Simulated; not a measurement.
# What PBE and HSE06 cost for Sn3As4

The system is a crystal of composition Sn3As4. A run at the HSE06 level (7 atoms, 4×4×4 k mesh) took 35 min, on 1 thread of an Intel Xeon at 2.7 GHz.

Starting cell: 7 atoms, space group P-43m, edges of 5.819 Å, angles of 90°, 28.15 Å³ per atom. Relaxations of cell and atoms, run with an electronic-structure code. Settings: a 6×6×6 k mesh; no spin polarisation.

| Method | Basis | Relaxed volume (Å³/atom) | Gap (eV) | Wall time | Hardware | Notes |
| --- | --- | --- | --- | --- | --- | --- |
| PBE | PAW, 420 eV | 28.76 | 0.40 | 3.0 min | 1 thread, Intel Xeon at 2.7 GHz | also fields on a grid |
| r²SCAN | PAW, 500 eV | 28.09 | 0.79 | 2.8 min | 1 thread, Arm Neoverse V2 |  |

No cost ratio is given, since the runs differ in hardware and settings.

Another cell: 7 atoms, space group P-43m, edges of 5.865 Å, angles of 90°, 28.83 Å³ per atom. Single points with forces and stress, run with an electronic-structure code. Settings: plane waves to 420 eV with PAW; no spin polarisation. Each run used 1 thread of an Intel Xeon at 2.7 GHz.

| Method | k mesh | Gap (eV) | Pressure (GPa) | Largest force (eV/Å) | Wall time | Notes |
| --- | --- | --- | --- | --- | --- | --- |
| PBE | 2×2×2 | 0.49 | 0.8 | 0.161 | 3.0 s |  |
| HSE06 | 4×4×4 | 0.97 | −2.2 | 0.364 | 35 min | also bands on a path, DOS, populations and fields on a grid |

No ratio is drawn from the two times, since the runs differ in settings.

The HSE06 run was launched with `dft run input.yaml --threads 1 --pin off --max-ram 2560MiB --backend cpu --events-out ev --progress --plain --runs-dir out`.

Each time is the wall time of a single run on a shared host, where other jobs can slow it. The times of the program are those of a development build of December 2026. Gaps are read on the k mesh, which can miss the band edges. Results belong to these settings; their convergence is not shown here.
